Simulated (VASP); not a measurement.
# BaTiO₃: convergence, piezoelectric tensors

BaTiO₃, P4mm (no. 99), 5 atoms in the cell. PBEsol, piezoelectric tensors; PAW potentials Ba_sv, Ti_sv, O (PBE set). VASP 6.6.1.

Wanted: relaxed-ion piezoelectric stress constants within 0.03 C/m²; bulk modulus within 2 %; static dielectric constant, mean within 3 %.

Geometry: relaxed with this functional.

POSCAR:
```
BaTiO3
1.0
    3.9670042190      0.0000000000      0.0000000000
    0.0000000000      3.9670042190      0.0000000000
    0.0000000000      0.0000000000      4.0660903410
Ba Ti O
1 1 3
Direct
    0.0000000000      0.0000000000      0.9984654018
    0.5000000000      0.5000000000      0.4818290880
    0.0000000000      0.5000000000      0.5167583506
    0.5000000000      0.0000000000      0.5167583506
    0.5000000000      0.5000000000      0.0291888091
```

On the elastic constants: by a convention, VASP's IBRION = 6 tables leave the cell's pressure out of the nine constants of the upper-left block (C11, C12, …, C33), while the moduli follow from the slopes of stress against strain, which include it. A cell that was relaxed at other settings is under some stress, which a low cutoff or a coarse mesh can make large. So each run's own pressure, from the first "in kB" line of its OUTCAR, was added to those nine before the moduli below were worked out. For the runs in the tables it lies between −4.7 and 0.02 GPa (negative under tension).

## k mesh

| k mesh | Relaxed-ion piezoelectric stress constants, largest deviation (C/m²) | Bulk modulus (GPa) | Static dielectric constant, mean | Time (s) |
|---|---|---|---|---|
| 4x4x4 | 0.159 | 138.1 | 13.32 | 388 |
| 6x6x6 | 0.016 | 135.7 | 13.32 | 723 |
| 8x8x8 | 0.000 | 135.6 | 13.34 | 1460 |
| 10x10x10 (reference) | 0.000 | 135.6 | 13.34 | 2742 |

## Question

The rows run from the loosest to the tightest. For each series: choose the loosest value from which every tighter one stays within half of the tolerance.

## Answer

- k mesh: 8x8x8

## All choices together

| Input | Relaxed-ion piezoelectric stress constants, largest deviation (C/m²) | Bulk modulus (GPa) | Static dielectric constant, mean | Time (s) |
|---|---|---|---|---|
| program defaults, k mesh 4x4x4 (naive) | 0.115 | 165.8 | 13.26 | 89 |
| chosen settings | 0.000 | 135.6 | 13.34 | 1460 |
| reference settings throughout | 0.000 | 135.6 | 13.34 | 2742 |

The chosen settings stay within the tolerance of the reference run, but the reference itself isn't shown to be converged in: Plane-wave cutoff (eV), SCF threshold (eV).

Values of the reference run: Relaxed-ion piezoelectric stress constants: -4.761, -0.511, -0.095 C/m².

## The input

INCAR:
```
PREC = Accurate
ENCUT = 600
EDIFF = 1E-8
ISMEAR = 0
SIGMA = 0.02
LREAL = F
LASPH = T
ALGO = Normal
NELM = 120
LWAVE = F
LCHARG = F
GGA = PS
LEPSILON = T
IBRION = 6
NFREE = 2
POTIM = 0.015
NSW = 1
ISIF = 3
KPAR = 4
```

KPOINTS:
```
Automatic mesh
0
Gamma
  8 8 8
  0 0 0
```

Commands:
```
cat potpaw_PBE.64/Ba_sv/POTCAR potpaw_PBE.64/Ti_sv/POTCAR potpaw_PBE.64/O/POTCAR > POTCAR
mpirun -np 4 vasp_std > vasp.out
```

Limits: the cell was relaxed beforehand at a higher cutoff and on a dense mesh; whether these settings would do for relaxing it wasn't tried.

The chosen input took VASP 6.6.1 1460 s on 4 cores (AMD EPYC 7R13 (Zen 3)), a shared host.

## An input that fails: cutoff far too low

It runs to its end, but against the unchanged starting input it is off by 1.835 C/m² in the relaxed-ion piezoelectric stress constants, 100 % in the bulk modulus, 909 % in the static dielectric constant, mean.

Changes against the starting input:
```
- ENCUT = 600
+ ENCUT = 240
```
